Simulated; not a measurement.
# Timings for Si2H3O: PBE, CCSD(T) and more

Si2H3O (SMILES O[Si]=[SiH2]) has 6 atoms, and is taken here as neutral and with spin multiplicity 2. A run at the CCSD(T)/def2-TZVPP level (157 basis functions) finished in 63 s, on 2 threads of an Arm Neoverse V2. Every run below took under five minutes.

Neighbour distances: Si–Si 2.34 Å, Si–O 1.67 Å, Si–H 1.49 Å, O–H 0.96 Å. Single points, computed with an electronic-structure code. Settings: def2-TZVPP (157 functions); unrestricted. Hardware for each run: 2 threads of an Arm Neoverse V2.

| Method | Energy (hartree) | Correlation energy (hartree) | Wall time | Notes |
| --- | --- | --- | --- | --- |
| PBE-D4 | −655.64808 | – | 3.5 s |  |
| r²SCAN-D4 | −655.92882 | – | 8.5 s |  |
| B3LYP-D4 | −656.07114 | – | 4.6 s |  |
| PBE0-D4 | −655.69732 | – | 4.8 s |  |
| ωB97M-V | −655.95007 | – | 14 s |  |
| CCSD(T) | −654.99250 | −0.50116 | 63 s | 11 frozen orbitals |

No ratio to PBE-D4 is drawn for the higher levels, because of different settings or searches for a lower state. ⟨S²⟩ of the unrestricted determinant reaches 0.93, against 0.75 for a pure spin state.

The CCSD(T) run was launched with `dft run in.yaml --threads 2 --pin off --events-out ev --progress --plain --max-ram 4352MiB`.

Each time is the wall time of a single run on a shared host, where other jobs can slow it. The times of the program are those of a development build of December 2026. Unless noted, its times include a search for a lower state from other starts. Results belong to these settings; their convergence is not shown here.
